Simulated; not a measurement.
# The cost of calculations on C9H14OTi

C9H14OTi has 25 atoms, and is taken here with a charge of +1 and with spin multiplicity 2. A run at the PBE0-D4/def2-TZVP level (439 basis functions) took 58 s, on 4 threads of an Intel Xeon Platinum 8259CL (Cascade Lake). Every run below took under five minutes.

Neighbour distances include: Ti–O 1.78 Å, Ti–C 2.06 to 2.07 Å, C–O 1.34 Å, C–C 1.40 Å. Single points, run with an electronic-structure code. Settings: def2-TZVP (439 functions); unrestricted; no search from other starts. Hardware for each run: 4 threads of an Intel Xeon Platinum 8259CL (Cascade Lake).
- PBE-D4 (started from an earlier run): 59 s; energy −1275.23840 hartree
- B97M-V (started from an earlier run): 2.7 min; energy −1275.76517 hartree
- PBE0-D4: 58 s; energy −1275.27147 hartree

No ratio to PBE-D4 is drawn for B97M-V or PBE0-D4, because of different settings or a start from an earlier run.

The PBE0-D4 run was launched with `dft run in.yaml --threads 4 --pin off --events-out ev --progress --plain --max-ram 6963MiB`.

Times are wall-clock times, each measured once on a host shared with other jobs, which makes it rough. The times of the program are those of a development build of December 2026. The results hold for the settings shown, and need not be converged.
